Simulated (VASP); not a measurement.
# How long does r²SCAN take for In3GaSb2N2?

The system is a crystal of composition In3GaSb2N2. A run at the r²SCAN level (8 atoms, 6×6×6 k mesh) needed 32 min in VASP, with 1 MPI rank on an Intel Xeon (Emerald Rapids).

Cell: 8 atoms, space group Cmm2, edges of 5.499, 5.499 and 6.341 Å, angles of 90°, 90° and 104.2°, 23.23 Å³ per atom. Single points with forces and stress, run with VASP 6.6.1. Settings: a 6×6×6 k mesh; no spin polarisation.

| Method | Basis | Gap (eV) | Pressure (GPa) | Largest force (eV/Å) | Wall time | Hardware | Notes |
| --- | --- | --- | --- | --- | --- | --- | --- |
| PBE | PAW (Ga_d, In_d, N, Sb), 520 eV | none | 0.0 | 0.016 | 4.1 min | 1 MPI rank, Intel Xeon 6975P-C (Granite Rapids) | also fields on a grid |
| r²SCAN | PAW (Ga_d, In_d, N, Sb), 660 eV | none | −1.9 | 0.121 | 32 min | 1 MPI rank, Intel Xeon (Emerald Rapids) |  |

No ratio is drawn from the two times, since the runs differ in hardware and settings. The time of r²SCAN includes a first step with PBE, which took 7.9 min.

Each step of the r²SCAN run was launched with `mpirun -np 1 vasp_std > vasp.out`.

Each time is the wall time of a single run on a host shared with other jobs, which makes it rough. The results hold for the settings shown, and need not be converged.
